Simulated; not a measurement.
# Timings for LiPd: PBE, PBEsol0 and more

The system is a crystal of composition LiPd. A run at the PBEsol0 level (2 atoms, 5×5×5 k mesh) needed 5.7 s, on 2 threads of an Intel Xeon 6975P-C (Granite Rapids). Every run below took under a minute.

Cell: 2 atoms, space group Pm-3m, edges of 2.977 Å, angles of 90°, 13.19 Å³ per atom. Single points with forces and stress, run with an electronic-structure code. Settings: no spin polarisation.
- PBE (plane waves to 420 eV with PAW; 6×6×6 mesh): 1.2 s on 1 thread of an Arm Neoverse V1; no gap, pressure 0.5 GPa
- r²SCAN (plane waves to 500 eV with PAW; 6×6×6 mesh): 4.1 s on 1 thread of an AMD EPYC (Zen 3); no gap, pressure −2.1 GPa
- PBEsol0 (plane waves to 420 eV with PAW; 5×5×5 mesh): 5.7 s on 2 threads of an Intel Xeon 6975P-C (Granite Rapids); no gap, pressure −2.1 GPa

No ratio to PBE is drawn for r²SCAN or PBEsol0, since the runs differ in hardware and settings.

The starting cell is the same as above. Relaxations of cell and atoms, computed with an electronic-structure code. Settings: no spin polarisation.
- PBE (plane waves to 420 eV with PAW (an earlier set); 11×11×11 mesh): 2.2 s on 2 threads of an Arm Neoverse V2; relaxed volume 13.38 Å³/atom, no gap
- r²SCAN (plane waves to 500 eV with PAW; 14×14×14 mesh): 40 s on 1 thread of an AMD EPYC (Zen 3); relaxed volume 12.96 Å³/atom, no gap

No cost ratio is given, since the runs differ in hardware and settings.

The PBEsol0 run was launched with `dft run input.yaml --threads 2 --pin off --max-ram 5632MiB --backend cpu --events-out ev --progress --plain --runs-dir out`.

Times are wall-clock times, each measured once on a shared host, where other jobs can slow it. The program was a development build of December 2026, and later builds may differ in speed. The results hold for the settings shown, and need not be converged.
